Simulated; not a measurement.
The cost of calculations on C2H6F2Se2Ti

C2H6F2Se2Ti has 13 atoms, and is taken here with a charge of +1 and with spin multiplicity 2. A run at the CCSD(T)/def2-TZVPP level (368 basis functions) took 6.3 min, on one NVIDIA H100 GPU and 4 threads of an AMD EPYC 7R13 (Zen 3). Every run below took under ten minutes.

Neighbour distances: Ti–Se 2.40 Å, C–Se 1.96 Å, Ti–F 1.75 Å, C–H 1.09 Å. Single points, run with an electronic-structure code. Settings: unrestricted. Each run used one NVIDIA H100 GPU and 4 threads of an AMD EPYC 7R13 (Zen 3).

Method     Basis                       Energy (hartree)  Correlation energy (hartree)  Wall time  Notes
PBE-D4     def2-TZVPP (368 functions)  −5930.93042       –                             7.0 s
r²SCAN-D4  def2-TZVPP (368 functions)  −5931.97230       –                             7.0 s
B3LYP-D4   def2-TZVPP (368 functions)  −5932.24516       –                             8.0 s
PBE0-D4    def2-TZVPP (368 functions)  −5931.07920       –                             4.8 s
ωB97M-V    def2-TZVPP (368 functions)  −5931.68755       –                             28 s
B2PLYP     def2-TZVPP (368 functions)  −5931.02648       –                             20 s       27 frozen orbitals
MP2        def2-QZVPP (679 functions)  −5928.83021       −2.44717                      47 s       27 frozen orbitals
CCSD(T)    def2-TZVPP (368 functions)  −5928.15414       −1.89424                      6.3 min    27 frozen orbitals

No ratio to PBE-D4/def2-TZVPP is drawn for the higher levels, because of different settings or searches for a lower state. ⟨S²⟩ of the unrestricted determinant reaches 1.60, against 0.75 for a pure spin state. The T1 diagnostic reaches 0.046, so coupled cluster is less dependable here than usual.

The CCSD(T)/def2-TZVPP run was launched with:
    dft run in.yaml --threads 4 --pin off --events-out ev --progress --plain --max-ram 41984MiB --backend cuda --devices 0, --max-vram 37GiB

Each time is the wall time of a single run on a shared host, where other jobs can slow it. Other jobs may have used the GPU too. The times of the program are those of a development build of December 2026. Unless noted, its times include a search for a lower state from other starts. Results belong to these settings; their convergence is not shown here.
